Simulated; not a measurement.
# Timings for C10H14O6W: PBE, RPA@PBE and more

C10H14O6W has 31 atoms, and is taken here as neutral and with spin multiplicity 1. A run at the RPA@PBE/def2-TZVP level (620 basis functions) finished in 19 s, on one NVIDIA H100 GPU and 2 threads of an AMD EPYC 7R13 (Zen 3), building on an earlier run.

Neighbour distances: W–O 1.73 to 2.24 Å, C–O 1.27 to 1.30 Å, C–C 1.40 to 1.51 Å, C–H 1.10 to 1.11 Å. Single points, computed with an electronic-structure code. Settings: def2-TZVP (620 functions); no search from other starts; core potential; started from an earlier run. Hardware for each run: one NVIDIA H100 GPU and 2 threads of an AMD EPYC 7R13 (Zen 3).

| Method | Energy (hartree) | Correlation energy (hartree) | HOMO–LUMO gap (eV) | Dipole (D) | Wall time | Notes |
| --- | --- | --- | --- | --- | --- | --- |
| PBE-D4 | −907.63896 | – | 3.05 | 7.34 | 18 s | density fitting; also forces |
| r²SCAN-D4 | −908.14016 | – | 3.43 | – | 15 s | density fitting |
| LC-ωPBE | −907.96435 | – | 9.73 | – | 12 s | density fitting |
| PBE0-D4 | −907.57568 | – | 5.09 | 7.81 | 15 s | density fitting; also forces |
| ωB97M-V | −908.11954 | – | 9.27 | – | 21 s | density fitting |
| B2PLYP | −907.74382 | – | – | – | 20 s | 16 frozen orbitals; density fitting |
| MP2 | −906.37341 | −3.46741 | – | – | 14 s | 16 frozen orbitals |
| RPA@PBE | −907.93524 | −5.27017 | – | – | 19 s | 16 frozen orbitals |

No ratio to PBE-D4 is drawn for the higher levels, because of different settings or a start from an earlier run.

The RPA@PBE run was launched with `dft run in.yaml --threads 2 --pin off --events-out ev --progress --plain --max-ram 32768MiB --backend cuda --devices 0, --max-vram 18GiB`.

Each time is the wall time of a single run on a host shared with other jobs, which makes it rough. Other jobs may have used the GPU too. The times of the program are those of a development build of December 2026. Results belong to these settings; their convergence is not shown here.
